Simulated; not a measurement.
# How long does CCSD(T) take for CH8O2Si3?

CH8O2Si3 (SMILES O=C[SiH2][SiH](O)[SiH3]) has 14 atoms, and is taken here as neutral and with spin multiplicity 1. A run at the CCSD(T)/def2-SVP level (136 basis functions) took 14 s, on 2 threads of an Intel Xeon 6975P-C (Granite Rapids). Every run below took under a minute.

Neighbour distances include: Si–Si 2.35 to 2.36 Å, Si–O 1.68 Å, Si–C 1.94 Å, C–O 1.21 Å. Single points, run with an electronic-structure code. Hardware for each run: 2 threads of an Intel Xeon 6975P-C (Granite Rapids).
- MP2 (def2-TZVPP, 331 functions; 18 frozen orbitals): 13 s; energy −1060.17314 hartree, correlation energy −0.99632 hartree
- CCSD(T) (def2-SVP, 136 functions; 18 frozen orbitals): 14 s; energy −1059.51875 hartree, correlation energy −0.88871 hartree

No ratio is drawn from the two times, since the runs differ in settings.

Another geometry was used too. Neighbour distances include: Si–Si 2.31 to 2.32 Å, Si–O 1.64 Å, Si–C 1.91 Å, C–O 1.21 Å. Single point, run with an electronic-structure code. Settings: def2-SVP (136 functions); no search from other starts. r²SCAN-D4 took 2.3 s on 2 threads of an Intel Xeon 6975P-C (Granite Rapids). Result: energy −1061.23892 hartree, HOMO–LUMO gap 3.32 eV.

The CCSD(T)/def2-SVP run was launched with `dft run input.yaml --threads 2 --pin off --max-ram 5220MiB --events-out events.jsonl --progress --plain --runs-dir runs`.

Times are wall-clock times, each measured once on a shared host, where other jobs can slow it. The program was a development build of December 2026, and later builds may differ in speed. Unless noted, its times include a search for a lower state from other starts. Results belong to these settings; their convergence is not shown here.
